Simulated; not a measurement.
# What PBE and CCSD(T) cost for C2H3OSi

C2H3OSi has 7 atoms, and is taken here with a charge of −1 and with spin multiplicity 1. A run at the CCSD(T)/def2-TZVPPD level (213 basis functions) took 82 s, on 2 threads of an Arm Neoverse V1. Every run below took under five minutes.

Neighbour distances include: Si–C 1.97 Å, C–O 1.18 Å, C–C 1.29 Å, Si–H 1.54 Å. Single points, run with an electronic-structure code. Settings: def2-TZVPPD (213 functions). Each run used 2 threads of an Arm Neoverse V1.

| Method | Energy (hartree) | Correlation energy (hartree) | HOMO–LUMO gap (eV) | Wall time | Notes |
| --- | --- | --- | --- | --- | --- |
| PBE-D4 | −442.46912 | – | – | 2.5 s |  |
| r²SCAN-D4 | −442.67797 | – | – | 5.5 s |  |
| B3LYP-D4 | −442.82302 | – | – | 4.2 s |  |
| PBE0-D4 | −442.49175 | – | 3.99 | 3.5 s |  |
| ωB97M-V | −442.71148 | – | – | 13 s |  |
| CCSD(T) | −442.03670 | −0.73210 | – | 82 s | 8 frozen orbitals |

On like hardware and at like settings, r²SCAN-D4 took about 2.2 times as long as PBE-D4, ωB97M-V about 5.2 times and CCSD(T) about 33 times.

The CCSD(T) run was launched with `dft run in.yaml --threads 2 --pin off --events-out ev --progress --plain --max-ram 4352MiB`.

Each time is the wall time of a single run on a shared host, where other jobs can slow it. The times of the program are those of a development build of December 2026. Unless noted, its times include a search for a lower state from other starts. Results belong to these settings; their convergence is not shown here.
